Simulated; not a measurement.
# What r²SCAN and CCSD(T) cost for C2H5AlBBr

C2H5AlBBr has 10 atoms, and is taken here as neutral and with spin multiplicity 1. A run at the CCSD(T)/def2-SVP level (117 basis functions) took 17 s, on 2 threads of an Arm Neoverse V1. Every run below took under a minute.

Neighbour distances include: Al–Br 2.29 Å, Al–C 1.90 Å, B–C 1.38 to 1.53 Å, Al–H 1.58 Å. Single points, run with an electronic-structure code. Each one ran with 2 threads of an Arm Neoverse V1.
- PBE0 (def2-TZVPD, 256 functions; also forces): 14 s; energy −2920.19919 hartree, HOMO–LUMO gap 5.99 eV, dipole 2.51 D
- MP2 (def2-TZVPP, 253 functions; 17 frozen orbitals): 8.1 s; energy −2918.54051 hartree, correlation energy −0.77379 hartree
- CCSD(T) (def2-SVP, 117 functions; 17 frozen orbitals): 17 s; energy −2917.95523 hartree, correlation energy −0.70193 hartree

No ratio to PBE0/def2-TZVPD is drawn for MP2/def2-TZVPP or CCSD(T)/def2-SVP, since the runs differ in settings.

Another geometry was used too. Neighbour distances include: Al–Br 2.26 Å, Al–C 1.95 Å, B–C 1.38 to 1.54 Å, Al–H 1.54 Å. Single point, computed with an electronic-structure code. Settings: def2-SVP (117 functions); no search from other starts. r²SCAN-D4 took 2.7 s on 2 threads of an Arm Neoverse V1. Result: energy −2920.13402 hartree.

The CCSD(T)/def2-SVP run was launched with `dft run input.yaml --threads 2 --pin off --max-ram 4350MiB --events-out events.jsonl --progress --plain --runs-dir runs`.

Each time is the wall time of a single run on a shared host, where other jobs can slow it. The program was a development build of December 2026, and later builds may differ in speed. Unless noted, its times include a search for a lower state from other starts. Results belong to these settings; their convergence is not shown here.
